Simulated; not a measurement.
# What PBE and CCSD(T) cost for CH8AlB2N

CH8AlB2N has 13 atoms, and is taken here as neutral and with spin multiplicity 1. A run at the CCSD(T)/def2-TZVPP level (278 basis functions) needed 2.4 min, on 4 threads of an Arm Neoverse V1. Every run below took under five minutes.

Neighbour distances include: Al–N 1.77 Å, Al–B 2.20 to 2.36 Å, B–C 1.55 Å, B–B 1.47 Å. Single points, run with an electronic-structure code. Each one ran with 4 threads of an Arm Neoverse V1.

| Method | Basis | Energy (hartree) | Correlation energy (hartree) | HOMO–LUMO gap (eV) | Dipole (D) | Wall time | Notes |
| --- | --- | --- | --- | --- | --- | --- | --- |
| PBE-D4 | def2-TZVPP (278 functions) | −389.51935 | – | 3.66 | 0.81 | 2.9 s | also forces |
| r²SCAN-D4 | def2-TZVPP (278 functions) | −389.74827 | – | 4.07 | 0.79 | 6.0 s | also forces |
| PBE0-D4 | def2-TZVPP (278 functions) | −389.56732 | – | 5.50 | – | 3.3 s |  |
| ωB97M-V | def2-TZVPP (278 functions) | −389.76353 | – | 9.37 | 0.74 | 12 s | also forces |
| ωB97X-V | def2-TZVPP (278 functions) | −389.78076 | – | 9.71 | – | 9.0 s |  |
| B2PLYP | def2-TZVPP (278 functions) | −389.60421 | – | – | – | 6.0 s | 9 frozen orbitals |
| MP2 | def2-QZVPP (538 functions) | −389.06546 | −0.74520 | – | – | 25 s | 9 frozen orbitals |
| CCSD(T) | def2-TZVPP (278 functions) | −389.08613 | −0.78045 | – | – | 2.4 min | 9 frozen orbitals |

At the same numerical settings on the same kind of machine, r²SCAN-D4/def2-TZVPP took about 2.1 times as long as PBE-D4/def2-TZVPP, and ωB97M-V/def2-TZVPP about 4.1 times. No ratio to PBE-D4/def2-TZVPP is drawn for the other higher levels, since the runs differ in settings.

The CCSD(T)/def2-TZVPP run was launched with `dft run in.yaml --threads 4 --pin off --events-out ev --progress --plain --max-ram 10444MiB`.

Times are wall-clock times, each measured once on a host shared with other jobs, which makes it rough. The times of the program are those of a development build of December 2026. Unless noted, its times include a search for a lower state from other starts. Results belong to these settings; their convergence is not shown here.
